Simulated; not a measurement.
# The cost of calculations on Cu3Cl6

Cu3Cl6 has 9 atoms, and is taken here as neutral and with spin multiplicity 2. A run at the PBE0-D4/def2-SVP level (201 basis functions) needed 32 s, on 4 threads of an Arm Neoverse V1.

Neighbour distances: Cu–Cu 2.64 to 2.79 Å, Cu–Cl 2.09 to 2.40 Å, Cl–Cl 2.09 Å. Single points, run with an electronic-structure code. Settings: def2-SVP (201 functions); unrestricted; no search from other starts. Each one ran with 4 threads of an Arm Neoverse V1.

| Method | Energy (hartree) | Wall time | Notes |
| --- | --- | --- | --- |
| PBE-D4 | −7679.57205 | 14 s | started from an earlier run |
| HF | −7672.48288 | 31 s | started from an earlier run |
| PBE0-D4 | −7679.79481 | 32 s |  |

No ratio to PBE-D4 is drawn for PBE0-D4, since the runs differ in settings.

The PBE0-D4 run was launched with `dft run in.yaml --threads 4 --pin off --events-out ev --progress --plain --max-ram 4787MiB`.

Each time is the wall time of a single run on a shared host, where other jobs can slow it. The program was a development build of December 2026, and later builds may differ in speed. The results hold for the settings shown, and need not be converged.
